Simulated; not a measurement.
# Timings for LiIrZn2: PBE and r²SCAN

The system is a crystal of composition LiIrZn2. A relaxation of cell and atoms at the r²SCAN level (4 atoms, 14×14×14 k mesh) finished in 92 s, on 1 thread of an Arm Neoverse V1.

Starting cell: 4 atoms, space group Fm-3m, edges of 4.278 Å, angles of 60°, 13.84 Å³ per atom. Relaxations of cell and atoms, computed with an electronic-structure code. Settings: a 14×14×14 k mesh; no spin polarisation. Each one ran with 1 thread of an Arm Neoverse V1.

| Method | Basis | Relaxed volume (Å³/atom) | Gap (eV) | Wall time |
| --- | --- | --- | --- | --- |
| PBE | PAW, 420 eV | 13.78 | none | 26 s |
| r²SCAN | PAW, 500 eV | 13.36 | none | 92 s |

No ratio is drawn from the two times, since the runs differ in settings.

The r²SCAN run was launched with `dft run input.yaml --threads 1 --pin off --max-ram 2560MiB --backend cpu --events-out ev --progress --plain --runs-dir out`.

Each time is the wall time of a single run on a host shared with other jobs, which makes it rough. The program was a development build of December 2026, and later builds may differ in speed. The results hold for the settings shown, and need not be converged.
